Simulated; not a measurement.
# Timings for Ga2Al3P5: PBE, r²SCAN and more

The system is a crystal of composition Ga2Al3P5. A run at the r²SCAN level (10 atoms, 10×10×10 k mesh) needed 3.9 min, on 4 threads of an Intel Xeon Platinum 8375C (Ice Lake).

Cell: 10 atoms, space group I-4m2, edges of 14.039 Å, angles of 164.1°, 164.1° and 22.6°, 20.88 Å³ per atom. Single points with forces and stress, run with an electronic-structure code. Settings: no spin polarisation. Each run used 4 threads of an Intel Xeon Platinum 8375C (Ice Lake).

| Method | Basis | k mesh | Gap (eV) | Pressure (GPa) | Largest force (eV/Å) | Wall time | Notes |
| --- | --- | --- | --- | --- | --- | --- | --- |
| PBE | PAW, 420 eV | 6×6×6 | 1.60 | 0.0 | 0.002 | 5.6 s |  |
| PBEsol | PAW, 420 eV | 10×10×10 | 1.46 | −2.2 | 0.103 | 3.0 min | also bands on a path, DOS, Bader charges, populations and fields on a grid |
| r²SCAN | PAW, 500 eV | 10×10×10 | 1.90 | −1.8 | 0.075 | 3.9 min | also bands on a path, DOS, Bader charges and populations |

No ratio to PBE is drawn for r²SCAN, since the runs differ in settings.

The r²SCAN run was launched with `dft run input.yaml --threads 4 --pin off --max-ram 8192MiB --backend cpu --events-out ev --progress --plain --runs-dir out`.

Times are wall-clock times, each measured once on a shared host, where other jobs can slow it. The program was a development build of December 2026, and later builds may differ in speed. Gaps are read on the k mesh, which can miss the band edges. Results belong to these settings; their convergence is not shown here.
